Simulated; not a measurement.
The cost of calculations on CrN4H12F2

CrN4H12F2 has 19 atoms, and is taken here with a charge of −1 and with spin multiplicity 6, which need not be its ground state. A run at the B3LYP-D4/def2-TZVP level (303 basis functions) took 6.5 s, on one NVIDIA H100 GPU and 2 threads of an AMD EPYC 7R13 (Zen 3), building on an earlier run. Every run below took under a minute.

Neighbour distances: Cr–F 1.89 Å, Cr–N 2.11 Å, N–H 1.03 to 1.06 Å. No bond of normal length joins CrN2H6F2, NH3 and NH3, which come within 1.75 Å. Single points, run with an electronic-structure code. Settings: def2-TZVP (303 functions); unrestricted; no search from other starts. Each run used one NVIDIA H100 GPU and 2 threads of an AMD EPYC 7R13 (Zen 3).

Method     Energy (hartree)  Wall time  Notes
PBE-D4     −1470.05132       6.5 s      started from an earlier run
r²SCAN-D4  −1470.50640       6.5 s      started from an earlier run
HF         −1467.28949       9.0 s      started from an earlier run
B3LYP-D4   −1470.79654       6.5 s      started from an earlier run
PBE0-D4    −1470.07558       6.5 s
ωB97X-V    −1470.42555       15 s       started from an earlier run

No ratio to PBE-D4 is drawn for the higher levels, because of different settings or a start from an earlier run. The highest filled level lies above zero in at least one run, where the extra charge is then held only by the finite basis.

The B3LYP-D4 run was launched with:
    dft run in.yaml --threads 2 --pin off --events-out ev --progress --plain --max-ram 32768MiB --backend cuda --devices 0, --max-vram 18GiB

Each time is the wall time of a single run on a shared host, where other jobs can slow it. Other jobs may have used the GPU too. The program was a development build of December 2026, and later builds may differ in speed. Results belong to these settings; their convergence is not shown here.
